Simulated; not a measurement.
# What HF and r²SCAN cost for C4H4ClFO

C4H4ClFO (SMILES FC1C=C(Cl)OC1) has 11 atoms, and is taken here as neutral and with spin multiplicity 1. A run at the r²SCAN-D4/def2-SVP level (122 basis functions) needed 2.3 s, on 2 threads of an Intel Xeon at 2.7 GHz. Every run below took under ten seconds.

Neighbour distances include: C–Cl 1.69 Å, C–F 1.39 Å, C–O 1.35 to 1.43 Å, C–C 1.33 to 1.54 Å. Single points, computed with an electronic-structure code. Each run used 2 threads of an Intel Xeon at 2.7 GHz.

| Method | Basis | Energy (hartree) | Wall time | Notes |
| --- | --- | --- | --- | --- |
| r²SCAN-D4 | def2-SVP (122 functions) | −789.46951 | 2.3 s | no search from other starts |
| HF | STO-3G (43 functions) | −778.38080 | 0.35 s |  |

No cost ratio is given, since the runs differ in settings.

The r²SCAN-D4/def2-SVP run was launched with `dft run input.yaml --threads 2 --pin off --max-ram 4350MiB --events-out events.jsonl --progress --plain --runs-dir runs`.

Each time is the wall time of a single run on a host shared with other jobs, which makes it rough. The times of the program are those of a development build of December 2026. Unless noted, its times include a search for a lower state from other starts. Results belong to these settings; their convergence is not shown here.
